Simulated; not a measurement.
# What HF and r²SCAN cost for Si2NH3F2

Si2NH3F2 (SMILES F[SiH](F)N=[SiH2]) has 8 atoms, and is taken here as neutral and with spin multiplicity 1. A run at the r²SCAN-D4/def2-SVP level (93 basis functions) needed 1.9 s, on 1 thread of an Intel Xeon Platinum 8375C (Ice Lake). Every run below took under ten seconds.

Neighbour distances: Si–F 1.60 to 1.61 Å, Si–N 1.61 to 1.70 Å, Si–H 1.44 to 1.46 Å. Single points, computed with an electronic-structure code. Each run used 1 thread of an Intel Xeon Platinum 8375C (Ice Lake).

| Method | Basis | Energy (hartree) | HOMO–LUMO gap (eV) | Wall time | Notes |
| --- | --- | --- | --- | --- | --- |
| r²SCAN-D4 | def2-SVP (93 functions) | −834.79751 | 3.73 | 1.9 s | no search from other starts |
| HF | STO-3G (36 functions) | −822.74715 | – | 0.28 s |  |

No cost ratio is given, since the runs differ in settings.

The r²SCAN-D4/def2-SVP run was launched with `dft run input.yaml --threads 1 --pin off --max-ram 2610MiB --events-out events.jsonl --progress --plain --runs-dir runs`.

Each time is the wall time of a single run on a shared host, where other jobs can slow it. The times of the program are those of a development build of December 2026. Unless noted, its times include a search for a lower state from other starts. Results belong to these settings; their convergence is not shown here.
